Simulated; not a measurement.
How long does HSE06 take for MgSi23O47?

The system is a supercell of composition MgSi23O47 with a charge of −1 per cell. A run at the HSE06 level (71 atoms, 1×1×1 k mesh) took 28 s, on one NVIDIA H100 GPU and 4 threads of an AMD EPYC 7R13 (Zen 3), building on an earlier run.

Cell: 71 atoms, edges of 10.042, 10.042 and 11.019 Å, angles of 90°, 90° and 120°, 13.55 Å³ per atom. Single points with forces, run with an electronic-structure code. Settings: spin-polarised; total moment held. Each run used one NVIDIA H100 GPU and 4 threads of an AMD EPYC 7R13 (Zen 3).

Method  Basis                         k mesh         Gap (eV)  Largest force (eV/Å)  Net moment (μB)  Wall time  Notes
PBE     PAW (an earlier set), 420 eV  2×2×2 shifted  1.79      0.052                 1.00             13 s       started from an earlier run; also populations, field gradients and analysis of states
r²SCAN  PAW (an earlier set), 500 eV  1×1×1          2.58      0.455                 1.00             3.1 s
HSE06   PAW (an earlier set), 420 eV  1×1×1          3.21      0.577                 1.00             28 s       started from an earlier run; also populations, field gradients and analysis of states

No ratio to PBE is drawn for r²SCAN or HSE06, since the runs differ in settings.

Times are wall-clock times, each measured once on a shared host, where other jobs can slow it. Other jobs may have used the GPU too. The program was a development build of December 2026, and later builds may differ in speed. With spin, its times can include a search for a lower state. Gaps lie between the cell's highest filled and lowest empty level on the k mesh. The 1×1×1 mesh is coarse, and a denser one would cost more. Results belong to these settings; their convergence is not shown here.
